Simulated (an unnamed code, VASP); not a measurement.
# How long does r²SCAN take for TiPdAs?

The system is a crystal of composition TiPdAs. A run at the r²SCAN level (9 atoms, 6×6×9 k mesh) took 15 min in VASP, with 1 MPI rank on an AMD EPYC (Zen 5).

Cell: 9 atoms, space group P-62m, edges of 6.594, 6.594 and 3.825 Å, angles of 90°, 90° and 120°, 16.01 Å³ per atom. Single points with forces, stress, Bader charges, populations and fields on a grid, computed with the unnamed code. Settings: plane waves to 420 eV with PAW; a 6×6×10 k mesh; spin-polarised. Each one ran with 2 threads of an AMD EPYC 9R45 (Zen 5).
- PBE: no gap, pressure −0.3 GPa, largest force 0.048 eV/Å, net moment 1.46 μB
- PBEsol: no gap, pressure −6.5 GPa, largest force 0.071 eV/Å, net moment 1.33 μB

Another cell: 9 atoms, space group P-62m, edges of 6.497, 6.497 and 3.752 Å, angles of 90°, 90° and 120°, 15.24 Å³ per atom. Single point with forces and stress, computed with VASP 6.6.1. Settings: plane waves to 550 eV with PAW (As, Pd, Ti_sv); a 6×6×9 k mesh; no spin polarisation. r²SCAN took 15 min with 1 MPI rank on an AMD EPYC (Zen 5). Result: no gap, pressure 5.5 GPa, largest force 0.011 eV/Å.

The time of r²SCAN includes a first step with PBE, which took 3.7 min.

Each step of the r²SCAN run was launched with `mpirun -np 1 vasp_std > vasp.out`.

Each time is the wall time of a single run on a shared host, where other jobs can slow it. The unnamed code was a development build of December 2026. Results belong to these settings; their convergence is not shown here.
